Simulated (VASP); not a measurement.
# AgCd26S27: results and run times by method

The system is a supercell of composition AgCd26S27 with a charge of −1 per cell. A run at the r²SCAN level (54 atoms, 2×2×2 k mesh) needed 13 min in VASP, on one NVIDIA H100 GPU and 4 MPI ranks on an AMD EPYC 7R13 (Zen 3).

Cell: 54 atoms, edges of 12.374 Å, angles of 60°, 24.81 Å³ per atom. Single points with forces and stress, run with VASP 6.6.1. Settings: a 2×2×2 k mesh; no spin polarisation.
- PBE (plane waves to 520 eV with PAW (Ag, Cd, S)): 3.5 min on one NVIDIA H100 GPU and 1 MPI rank on an AMD EPYC 7R13 (Zen 3); largest force 0.073 eV/Å
- r²SCAN (plane waves to 440 eV with PAW (Ag, Cd, S); also field gradients): 13 min on one NVIDIA H100 GPU and 4 MPI ranks on an AMD EPYC 7R13 (Zen 3); largest force 0.030 eV/Å

No cost ratio is given, since the runs differ in hardware and settings. The time of r²SCAN includes a first step with PBE, which took 6.6 min. A busy host probably lengthened the run of r²SCAN.

Each step of the r²SCAN run was launched with `mpirun -np 4 vasp_std > vasp.out`.

Times are wall-clock times, each measured once on a host shared with other jobs, which makes it rough. Other jobs may have used the GPU too. Results belong to these settings; their convergence is not shown here.
